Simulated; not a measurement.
# How long does HSE06 take for YSi11O23?

The system is a supercell of composition YSi11O23 with a charge of −1 per cell. A run at the HSE06 level (35 atoms, 1×1×1 shifted k mesh) took 11 s, on 8 threads of an Intel Xeon 6975P-C (Granite Rapids), building on an earlier run. Every run below took under a minute.

Cell: 35 atoms, edges of 7.454, 7.454 and 10.042 Å, angles of 70.3°, 70.3° and 71.4°, 13.75 Å³ per atom. Single points with forces, run with an electronic-structure code. Settings: a 1×1×1 shifted k mesh; no spin polarisation. Each run used 8 threads of an Intel Xeon 6975P-C (Granite Rapids).

| Method | Basis | Gap (eV) | Largest force (eV/Å) | Wall time | Notes |
| --- | --- | --- | --- | --- | --- |
| LDA | PAW (an earlier set), 420 eV | 3.61 | 0.400 | 1.7 s |  |
| PBE | PAW (an earlier set), 550 eV | 3.84 | 0.025 | 1.9 s |  |
| r²SCAN | PAW (an earlier set), 500 eV | 4.22 | 0.530 | 2.8 s |  |
| HSE06 | PAW (an earlier set), 420 eV | 5.07 | 0.598 | 11 s | started from an earlier run; also populations and analysis of states |

No ratio to PBE is drawn for r²SCAN or HSE06, since the runs differ in settings. The gap is 1.46 eV wider with HSE06 than with LDA.

The HSE06 run was launched with `dft run input.yaml --threads 8 --pin off --max-ram 18841MiB --backend cpu --events-out ev --progress --plain --runs-dir out`.

Times are wall-clock times, each measured once on a host shared with other jobs, which makes it rough. The program was a development build of December 2026, and later builds may differ in speed. Gaps lie between the cell's highest filled and lowest empty level on the k mesh. The 1×1×1 mesh is coarse, and a denser one would cost more. The results hold for the settings shown, and need not be converged.
